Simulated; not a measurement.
SiNH4O2F at 4 levels of theory: results, times and hardware

SiNH4O2F (SMILES [NH3+][Si-](=O)(O)F) has 9 atoms, and is taken here as neutral and with spin multiplicity 1. A run at the MP2/def2-TZVPP level (222 basis functions) needed 6.9 s, on 1 thread of an Intel Xeon Platinum 8488C (Sapphire Rapids). Every run below took under a minute.

Neighbour distances include: Si–F 1.62 Å, Si–O 1.53 to 1.66 Å, Si–N 1.97 Å, O–H 0.97 Å. Single points, computed with an electronic-structure code. Each one ran with 1 thread of an Intel Xeon Platinum 8488C (Sapphire Rapids).

Method   Basis                       Energy (hartree)  Correlation energy (hartree)  HOMO–LUMO gap (eV)  Dipole (D)  Wall time  Notes
PBE0     def2-TZVPD (236 functions)  −596.83156        –                             6.40                6.49        9.9 s      also forces
MP2      def2-TZVPP (222 functions)  −596.27933        −1.07202                      –                   –           6.9 s      9 frozen orbitals
CCSD(T)  def2-SVP (94 functions)     −595.56437        −0.87175                      –                   –           9.0 s      9 frozen orbitals

No ratio to PBE0/def2-TZVPD is drawn for MP2/def2-TZVPP or CCSD(T)/def2-SVP, since the runs differ in settings.

Another geometry was used too. Neighbour distances include: Si–F 1.62 Å, Si–O 1.51 to 1.62 Å, Si–N 2.00 Å, O–H 0.95 Å. Single point, run with an electronic-structure code. Settings: def2-SVP (94 functions); no search from other starts. r²SCAN-D4 took 1.7 s on 1 thread of an Intel Xeon Platinum 8488C (Sapphire Rapids). Result: energy −596.58963 hartree, HOMO–LUMO gap 5.79 eV.

The MP2/def2-TZVPP run was launched with:
    dft run input.yaml --threads 1 --pin off --max-ram 2610MiB --events-out events.jsonl --progress --plain --runs-dir runs

Times are wall-clock times, each measured once on a shared host, where other jobs can slow it. The program was a development build of December 2026, and later builds may differ in speed. Unless noted, its times include a search for a lower state from other starts. The results hold for the settings shown, and need not be converged.
